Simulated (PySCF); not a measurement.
# How long does PBE0 take for C5H11FOSi2?

C5H11FOSi2 (SMILES C#C[Si](F)([SiH3])OC(C)C) has 20 atoms, and is taken here as neutral and with spin multiplicity 1. A run at the PBE0/def2-SVP level (189 basis functions) finished in 18 s in PySCF, on 1 thread of an Arm Neoverse V1.

Neighbour distances include: Si–Si 2.29 Å, Si–F 1.63 Å, Si–O 1.61 Å, Si–C 1.86 Å. NMR calculation, run with PySCF 2.14.0 (with in-house routines). Settings: 6-31G* (156 functions); density fitting. ωB97X-D took 38 s on 1 thread of an Arm Neoverse V1. Result: mean C shielding 139.1 ppm, mean H shielding 30.14 ppm, HOMO–LUMO gap 11.38 eV.

The geometry is the same as above. Single point, computed with PySCF 2.14.0 (with in-house routines). Settings: def2-SVP (189 functions); density fitting. PBE0 took 18 s on 1 thread of an Arm Neoverse V1. Result: energy −950.11468 hartree, HOMO–LUMO gap 7.70 eV, dipole 2.16 D.

Times are wall-clock times, each measured once on a host shared with other jobs, which makes it rough. The results hold for the settings shown, and need not be converged.
